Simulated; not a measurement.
# The cost of calculations on GaB2Sb3

The system is a crystal of composition GaB2Sb3. A run at the HSE06 level (6 atoms, 4×4×4 k mesh) took 7.1 min, on 4 threads of an Intel Xeon at 2.5 GHz (Skylake/Cascade Lake). Every run below took under ten minutes.

Cell: 6 atoms, space group Imm2, edges of 6.784 Å, angles of 146.7°, 60.2° and 131.4°, 21.24 Å³ per atom. Single points with forces, stress and bands on a path, computed with an electronic-structure code. Settings: no spin polarisation. Each one ran with 4 threads of an Intel Xeon at 2.5 GHz (Skylake/Cascade Lake).

| Method | Basis | k mesh | Gap (eV) | Pressure (GPa) | Largest force (eV/Å) | Wall time |
| --- | --- | --- | --- | --- | --- | --- |
| PBE | PAW, 420 eV | 8×8×8 | 0.14 | 1.6 | 0.186 | 32 s |
| r²SCAN | PAW, 500 eV | 8×8×8 | 0.30 | 0.0 | 0.001 | 46 s |
| HSE06 | PAW, 420 eV | 4×4×4 | 0.65 | −0.7 | 0.121 | 7.1 min |

No ratio to PBE is drawn for r²SCAN or HSE06, since the runs differ in settings.

Starting cell: 6 atoms, space group Imm2, edges of 6.828 Å, angles of 146.7°, 60.2° and 131.4°, 21.66 Å³ per atom. Relaxation of cell and atoms, computed with an electronic-structure code. Settings: plane waves to 500 eV with PAW; an 8×8×8 k mesh; no spin polarisation. r²SCAN took 3.1 min on 4 threads of an Intel Xeon at 2.5 GHz (Skylake/Cascade Lake). Result: relaxed volume 21.24 Å³/atom, gap 0.30 eV.

The HSE06 run was launched with `dft run input.yaml --threads 4 --pin off --max-ram 6451MiB --backend cpu --events-out ev --progress --plain --runs-dir out`.

Each time is the wall time of a single run on a shared host, where other jobs can slow it. The program was a development build of December 2026, and later builds may differ in speed. Gaps are read on the k mesh, which can miss the band edges. The results hold for the settings shown, and need not be converged.
